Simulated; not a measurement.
# Ga3AsN2 at 3 levels of theory: results, times and hardware

The system is a crystal of composition Ga3AsN2. A run at the HSE06 level (6 atoms, 6×6×6 k mesh) finished in 1.9 min, on one NVIDIA H100 GPU and 2 threads of an AMD EPYC 7R13 (Zen 3). Every run below took under five minutes.

Cell: 6 atoms, space group Imm2, edges of 5.984 Å, angles of 146.5°, 59.6° and 132.2°, 14.47 Å³ per atom. Single points with forces and stress, run with an electronic-structure code. Settings: no spin polarisation.
- PBE (plane waves to 420 eV with PAW; 6×6×6 mesh): 3.6 s on 4 threads of an Arm Neoverse V2; no gap, pressure 4.6 GPa, largest force 0.130 eV/Å
- r²SCAN (plane waves to 500 eV with PAW; 10×10×10 mesh; also bands on a path): 45 s on 2 threads of an AMD EPYC 7R13 (Zen 3); no gap, pressure 0.0 GPa, largest force 0.005 eV/Å
- HSE06 (plane waves to 420 eV with PAW; 6×6×6 mesh; also bands on a path): 1.9 min on one NVIDIA H100 GPU and 2 threads of an AMD EPYC 7R13 (Zen 3); gap 0.10 eV, pressure 0.1 GPa, largest force 0.112 eV/Å

No ratio to PBE is drawn for r²SCAN or HSE06, since the runs differ in hardware and settings.

Starting cell: 6 atoms, space group Imm2, edges of 6.057 Å, angles of 146.6°, 59.7° and 132°, 15.01 Å³ per atom. Relaxation of cell and atoms, computed with an electronic-structure code. Further output: fields on a grid. Settings: plane waves to 500 eV with PAW; an 8×8×8 k mesh; no spin polarisation. r²SCAN took 1.9 min on 2 threads of an AMD EPYC 7R13 (Zen 3). Result: relaxed volume 14.47 Å³/atom, no gap.

The r²SCAN (relaxation) run was launched with `dft run input.yaml --threads 2 --pin off --max-ram 20275MiB --backend cpu --events-out ev --progress --plain --runs-dir out`.

Each time is the wall time of a single run on a shared host, where other jobs can slow it. Other jobs may have used the GPU too. The program was a development build of December 2026, and later builds may differ in speed. Gaps are read on the k mesh, which can miss the band edges. The results hold for the settings shown, and need not be converged.
